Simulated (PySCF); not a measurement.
# C6H13FGe: results and run times by method

C6H13FGe (SMILES CC1CC[CH2][GeH]([F])[CH2]1) has 21 atoms, and is taken here as neutral and with spin multiplicity 1. An NMR calculation at the PBE0/pcSseg-1 level (225 basis functions) finished in 2.0 min in PySCF, on 1 thread of an Intel Xeon at 2.5 GHz.

Neighbour distances include: Ge–F 1.76 Å, Ge–C 1.94 Å, C–C 1.53 to 1.54 Å, Ge–H 1.54 Å. NMR calculations, computed with PySCF 2.14.0 (with in-house routines). Settings: pcSseg-1 (225 functions); density fitting. Each run used 1 thread of an Intel Xeon at 2.5 GHz.

| Method | Mean C shielding (ppm) | Mean H shielding (ppm) | HOMO–LUMO gap (eV) | Wall time | Notes |
| --- | --- | --- | --- | --- | --- |
| B97-2 | 155.4 | 29.88 | 8.27 | 1.9 min |  |
| PBE0 | 156.8 | 29.71 | 8.42 | 2.0 min | continuum solvent, water |

No cost ratio is given, since the runs differ in settings.

Times are wall-clock times, each measured once on a shared host, where other jobs can slow it. Results belong to these settings; their convergence is not shown here.
